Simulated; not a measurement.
# How long does CCSDT(Q) take for CSi2?

CSi2 has 3 atoms, and is taken here with a charge of +1 and with spin multiplicity 2. A run at the CCSDT(Q)/cc-pVTZ level (98 basis functions) took 58 s, on one NVIDIA H100 GPU and 2 threads of an AMD EPYC 7R13 (Zen 3). Every run below took under five minutes.

Neighbour distances: Si–C 1.69 Å. Single points, run with an electronic-structure code. Settings: unrestricted.

| Method | Basis | Energy (hartree) | Correlation energy (hartree) | Wall time | Hardware | Notes |
| --- | --- | --- | --- | --- | --- | --- |
| PBE | cc-pVTZ (98 functions) | −616.33437 | – | 8.5 s | 1 × NVIDIA H100 + 2 threads, AMD EPYC 7R13 (Zen 3) |  |
| r²SCAN | cc-pVTZ (98 functions) | −616.59020 | – | 12 s | 1 × NVIDIA H100 + 2 threads, AMD EPYC 7R13 (Zen 3) |  |
| HF | cc-pVTZ (98 functions) | −615.37220 | – | 10 s | 1 thread, AMD EPYC 7R13 (Zen 3) |  |
| B3LYP | cc-pVTZ (98 functions) | −616.71087 | – | 30 s | 1 × NVIDIA H100 + 2 threads, AMD EPYC 7R13 (Zen 3) |  |
| PBE0 | cc-pVTZ (98 functions) | −616.37346 | – | 17 s | 1 × NVIDIA H100 + 2 threads, AMD EPYC 7R13 (Zen 3) |  |
| ωB97M-V | cc-pVTZ (98 functions) | −616.63640 | – | 36 s | 1 × NVIDIA H100 + 2 threads, AMD EPYC 7R13 (Zen 3) |  |
| B2PLYP | cc-pVTZ (98 functions) | −616.40334 | – | 28 s | 1 × NVIDIA H100 + 2 threads, AMD EPYC 7R13 (Zen 3) | 11 frozen orbitals |
| RPA@PBE | cc-pVTZ (98 functions) | −615.85275 | −0.56344 | 23 s | 1 × NVIDIA H100 + 2 threads, AMD EPYC 7R13 (Zen 3) | 11 frozen orbitals |
| CCSD(T) | cc-pVTZ (98 functions) | −615.69099 | −0.31877 | 77 s | 1 × NVIDIA H100 + 2 threads, AMD EPYC 7R13 (Zen 3) | 11 frozen orbitals |
| CCSD(T) | def2-QZVPP (197 functions) | −615.71955 | −0.33528 | 1.7 min | 4 threads, Intel Xeon 6975P-C (Granite Rapids) | 11 frozen orbitals |
| CCSDT(Q) | cc-pVTZ (98 functions) | −615.69380 | −0.32158 | 58 s | 1 × NVIDIA H100 + 2 threads, AMD EPYC 7R13 (Zen 3) | 11 frozen orbitals |

No ratio to PBE/cc-pVTZ is drawn for the higher levels, because of different hardware or settings or searches for a lower state. CCSDT(Q)/cc-pVTZ lies 2.81 millihartree below CCSD(T)/cc-pVTZ.

The CCSDT(Q)/cc-pVTZ run was launched with `dft run in.yaml --threads 2 --pin off --events-out ev --progress --plain --max-ram 24576MiB --backend cuda --devices 0, --max-vram 18GiB`.

Times are wall-clock times, each measured once on a host shared with other jobs, which makes it rough. Other jobs may have used the GPU too. The times of the program are those of a development build of December 2026. Unless noted, its times include a search for a lower state from other starts. Results belong to these settings; their convergence is not shown here.
